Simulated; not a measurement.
The cost of calculations on CH8N2Si3

CH8N2Si3 (SMILES N#C[SiH](N)[SiH2][SiH3]) has 14 atoms, and is taken here as neutral and with spin multiplicity 1. A run at the CCSD(T)/def2-SVP level (136 basis functions) took 22 s, on 2 threads of an Intel Xeon Platinum 8375C (Ice Lake). Every run below took under a minute.

Neighbour distances include: Si–Si 2.34 to 2.35 Å, Si–N 1.72 Å, Si–C 1.88 Å, C–N 1.17 Å. Single points, run with an electronic-structure code. Each run used 2 threads of an Intel Xeon Platinum 8375C (Ice Lake).

Method   Basis                       Energy (hartree)  Correlation energy (hartree)  HOMO–LUMO gap (eV)  Dipole (D)  Wall time  Notes
PBE0     def2-SVPD (196 functions)   −1019.99800       –                             7.05                3.47        8.1 s      also forces
MP2      def2-TZVPP (331 functions)  −1019.26797       −0.92169                      –                   –           18 s       18 frozen orbitals
CCSD(T)  def2-SVP (136 functions)    −1018.69997       −0.84291                      –                   –           22 s       18 frozen orbitals

No ratio to PBE0/def2-SVPD is drawn for MP2/def2-TZVPP or CCSD(T)/def2-SVP, since the runs differ in settings.

Another geometry was used too. Neighbour distances include: Si–Si 2.32 Å, Si–N 1.73 Å, Si–C 1.87 Å, C–N 1.15 Å. Single point, run with an electronic-structure code. Settings: def2-SVP (136 functions); no search from other starts. r²SCAN-D4 took 2.5 s on 2 threads of an Intel Xeon Platinum 8375C (Ice Lake). Result: energy −1020.35164 hartree, HOMO–LUMO gap 5.07 eV.

The CCSD(T)/def2-SVP run was launched with:
    dft run input.yaml --threads 2 --pin off --max-ram 5220MiB --events-out events.jsonl --progress --plain --runs-dir runs

Each time is the wall time of a single run on a shared host, where other jobs can slow it. The times of the program are those of a development build of December 2026. Unless noted, its times include a search for a lower state from other starts. The results hold for the settings shown, and need not be converged.
